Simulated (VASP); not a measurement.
Timings for OICl: PBE and r²SCAN

The system is a crystal of composition OICl. A run at the r²SCAN level (6 atoms, 8×9×4 k mesh) finished in 14 min in VASP, with 1 MPI rank on an Intel Xeon.

Cell: 6 atoms, space group Pmmn, edges of 3.936, 3.510 and 8.407 Å, angles of 90°, 19.36 Å³ per atom. Single point with forces, stress and fields on a grid, computed with VASP 6.6.1. Settings: plane waves to 600 eV with PAW (Cl, I, O); a 5×5×2 shifted k mesh; no spin polarisation. PBE took 87 s with 1 MPI rank on an AMD EPYC (Zen 3). Result: no gap, pressure 39.1 GPa, largest force 3.884 eV/Å.

The forces show that the atoms are well away from equilibrium.

Another cell: 6 atoms, space group Pmmn, edges of 4.004, 3.571 and 8.552 Å, angles of 90°, 20.38 Å³ per atom. Single point with forces and stress, computed with VASP 6.6.1. Settings: plane waves to 660 eV with PAW (Cl, I, O); an 8×9×4 k mesh; no spin polarisation. r²SCAN took 14 min with 1 MPI rank on an Intel Xeon. Result: no gap, pressure 28.9 GPa, largest force 3.165 eV/Å.

The forces show that the atoms are well away from equilibrium. The time of r²SCAN includes a first step with PBE, which took 4.9 min.

Each step of the r²SCAN run was launched with:
    mpirun -np 1 vasp_std > vasp.out

Each time is the wall time of a single run on a shared host, where other jobs can slow it. The results hold for the settings shown, and need not be converged.
